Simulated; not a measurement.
# SiNH5: results and run times by method

SiNH5 has 7 atoms, and is taken here as neutral and with spin multiplicity 1. A run at the CCSDT(Q)/cc-pVDZ level (57 basis functions) finished in 44 s, on 1 thread of an Intel Xeon 6975P-C (Granite Rapids). Every run below took under a minute.

Neighbour distances: Si–H 1.53 to 1.65 Å, N–H 1.01 Å. No bond of normal length joins NH2 and SiH3, which come within 1.53 Å. The geometry need not be a minimum. Single points, run with an electronic-structure code. Settings: cc-pVDZ (57 functions). Each one ran with 1 thread of an Intel Xeon 6975P-C (Granite Rapids).

| Method | Energy (hartree) | Correlation energy (hartree) | Dipole (D) | Wall time | Notes |
| --- | --- | --- | --- | --- | --- |
| PBE | −346.87607 | – | – | 2.0 s | unrestricted |
| r²SCAN | −347.03962 | – | 1.74 | 3.9 s | unrestricted; also forces |
| HF | −346.15517 | – | – | 0.75 s | unrestricted |
| B3LYP | −347.12416 | – | – | 2.5 s | unrestricted |
| BHLYP | −347.05695 | – | – | 2.0 s | unrestricted |
| r²SCAN0 | −347.02577 | – | – | 4.1 s | unrestricted |
| B2PLYP | −346.89933 | – | – | 2.8 s | 6 frozen orbitals; unrestricted |
| MP2 | −346.97936 | −0.31038 | – | 0.81 s | 6 frozen orbitals; scalar-relativistic |
| RPA@PBE | −346.63145 | −0.52656 | – | 3.8 s | 6 frozen orbitals; unrestricted |
| MRCISD+Q(2,2) | −346.46769 | – | – | 1.1 s | frozen core |
| CCSD(T) | −346.46575 | −0.31058 | – | 11 s | 6 frozen orbitals; unrestricted; also forces |
| CCSDT(Q) | −346.47364 | −0.37480 | – | 44 s | 6 frozen orbitals |

On like hardware and at like settings, CCSDT(Q) took about 42 times as long as MRCISD+Q(2,2). No ratio to MRCISD+Q(2,2) is drawn for CCSD(T), since the runs differ in settings. ⟨S²⟩ of the unrestricted determinant reaches 0.96, against 0.00 for a pure spin state.

The CCSDT(Q) run was launched with `dft run in.yaml --threads 1 --pin off --events-out ev --progress --plain --max-ram 2393MiB`.

Times are wall-clock times, each measured once on a host shared with other jobs, which makes it rough. The times of the program are those of a development build of December 2026. Unless noted, its times include a search for a lower state from other starts. The results hold for the settings shown, and need not be converged.
